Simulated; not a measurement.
# C4H7ClO3Ti at 11 levels of theory: results, times and hardware

C4H7ClO3Ti (SMILES [CH3][Ti-]1([OH])([Cl])[O]C=CC=[O+]1) has 16 atoms, and is taken here as neutral and with spin multiplicity 1. A run at the CCSD(T)/def2-TZVPP level (421 basis functions) took 47 s, on one NVIDIA H100 GPU and 4 threads of an AMD EPYC 7R13 (Zen 3). Every run below took under a minute.

Neighbour distances include: Ti–Cl 2.25 Å, Ti–O 1.78 to 2.04 Å, Ti–C 2.07 Å, C–O 1.26 to 1.27 Å. Single points, computed with an electronic-structure code. Each run used one NVIDIA H100 GPU and 4 threads of an AMD EPYC 7R13 (Zen 3).

| Method | Basis | Energy (hartree) | Correlation energy (hartree) | HOMO–LUMO gap (eV) | Dipole (D) | Wall time | Notes |
| --- | --- | --- | --- | --- | --- | --- | --- |
| BLYP-D4 | def2-TZVPP (421 functions) | −1692.31091 | – | 2.80 | – | 4.4 s |  |
| revPBE-D4 | def2-TZVPP (421 functions) | −1692.08961 | – | 2.84 | – | 6.0 s |  |
| B97M-V | def2-TZVPP (421 functions) | −1691.95099 | – | 3.37 | – | 6.0 s |  |
| r²SCAN-D4 | def2-TZVPP (421 functions) | −1692.09468 | – | 3.21 | 4.05 | 7.0 s | also forces |
| BHLYP-D4 | def2-TZVPP (421 functions) | −1692.09431 | – | 7.32 | – | 8.0 s |  |
| HSE06-D4 | def2-TZVPP (421 functions) | −1691.52342 | – | 4.34 | – | 9.0 s |  |
| PBE0-D4 | def2-TZVPP (421 functions) | −1691.55906 | – | 5.12 | – | 5.5 s |  |
| B2PLYP | def2-TZVPP (421 functions) | −1691.75794 | – | – | – | 7.5 s | 17 frozen orbitals |
| MP2 | def2-QZVPP (772 functions) | −1690.55060 | −2.12774 | – | – | 8.5 s | 17 frozen orbitals |
| RPA@PBE | def2-TZVPP (421 functions) | −1691.31959 | −3.11061 | – | – | 7.5 s | 17 frozen orbitals |
| CCSD(T) | def2-TZVPP (421 functions) | −1690.48954 | −2.11129 | – | – | 47 s | 17 frozen orbitals |

No ratio to BLYP-D4/def2-TZVPP is drawn for the higher levels, because of different settings or a GPU on a shared host.

The CCSD(T)/def2-TZVPP run was launched with `dft run in.yaml --threads 4 --pin off --events-out ev --progress --plain --max-ram 66560MiB --backend cuda --devices 0, --max-vram 37GiB`.

Times are wall-clock times, each measured once on a shared host, where other jobs can slow it. Other jobs may have used the GPU too. The times of the program are those of a development build of December 2026. Unless noted, its times include a search for a lower state from other starts. Results belong to these settings; their convergence is not shown here.
